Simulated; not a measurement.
Timings for In2Sn2: PBE, PBE0 and more

In2Sn2 has 4 atoms, and is taken here as neutral and with spin multiplicity 3, which need not be its ground state. A run at the PBE0-D4/def2-TZVPD level (224 basis functions) finished in 30 s, on 4 threads of an Arm Neoverse V2. Every run below took under a minute.

Neighbour distances: Sn–Sn 3.10 Å, In–Sn 2.92 Å. Single points, computed with an electronic-structure code. Settings: def2-TZVPD (224 functions); unrestricted; no search from other starts; core potential. Hardware for each run: 4 threads of an Arm Neoverse V2.

Method     Energy (hartree)  Wall time  Notes
PBE-D4     −808.99209        8.0 s      started from an earlier run
r²SCAN-D4  −809.27396        37 s       started from an earlier run
PBE0-D4    −808.98833        30 s

No ratio to PBE-D4 is drawn for r²SCAN-D4 or PBE0-D4, because of different settings or a start from an earlier run.

The PBE0-D4 run was launched with:
    dft run in.yaml --threads 4 --pin off --events-out ev --progress --plain --max-ram 4787MiB

Each time is the wall time of a single run on a shared host, where other jobs can slow it. The program was a development build of December 2026, and later builds may differ in speed. Results belong to these settings; their convergence is not shown here.
